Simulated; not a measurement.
# How long does r²SCAN take for C3H6KNa?

C3H6KNa has 11 atoms, and is taken here as neutral and with spin multiplicity 1. A run at the r²SCAN-D4/def2-SVP level (111 basis functions) needed 3.6 s, on 2 threads of an Arm Neoverse V1. Every run below took under ten seconds.

Neighbour distances include: K–Na 3.15 Å, K–C 2.81 to 3.16 Å, Na–C 2.38 Å, C–C 1.32 to 1.51 Å. Single points, computed with an electronic-structure code. Each one ran with 2 threads of an Arm Neoverse V1.

| Method | Basis | Energy (hartree) | Wall time | Notes |
| --- | --- | --- | --- | --- |
| r²SCAN-D4 | def2-SVP (111 functions) | −879.70182 | 3.6 s | no search from other starts |
| HF | STO-3G (43 functions) | −868.52160 | 0.24 s |  |

No cost ratio is given, since the runs differ in settings.

The r²SCAN-D4/def2-SVP run was launched with `dft run input.yaml --threads 2 --pin off --max-ram 4350MiB --events-out events.jsonl --progress --plain --runs-dir runs`.

Times are wall-clock times, each measured once on a shared host, where other jobs can slow it. The program was a development build of December 2026, and later builds may differ in speed. Unless noted, its times include a search for a lower state from other starts. The results hold for the settings shown, and need not be converged.
